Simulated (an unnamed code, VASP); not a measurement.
# The cost of calculations on TiZnAl2

The system is a crystal of composition TiZnAl2. A run at the r²SCAN+U level (4 atoms, 10×10×12 k mesh) took 7.1 min in VASP, with 1 MPI rank on an Intel Xeon Platinum 8488C (Sapphire Rapids).

Starting cell: 4 atoms, space group P4/mmm, edges of 3.946, 3.946 and 3.863 Å, angles of 90°, 15.04 Å³ per atom. Relaxation of cell and atoms, run with the unnamed code. Settings: plane waves to 420 eV with PAW; a 12×12×12 k mesh; no spin polarisation; PBE. Result: relaxed volume 15.37 Å³/atom, no gap.

Another cell: 4 atoms, space group P4/mmm, edges of 3.976, 3.976 and 3.888 Å, angles of 90°, 15.37 Å³ per atom. Single point with forces, stress and fields on a grid, run with VASP 6.6.1. Settings: plane waves to 550 eV with PAW (Al, Ti_sv, Zn); a 10×10×12 k mesh; no spin polarisation. r²SCAN+U (U = 5 eV on Ti) took 7.1 min with 1 MPI rank on an Intel Xeon Platinum 8488C (Sapphire Rapids). Result: no gap, pressure 0.9 GPa.

The time of r²SCAN+U includes a first step with PBE, which took 1.7 min.

Each step of the r²SCAN+U run was launched with `mpirun -np 1 vasp_std > vasp.out`.

Times are wall-clock times, each measured once on a shared host, where other jobs can slow it. The results hold for the settings shown, and need not be converged.
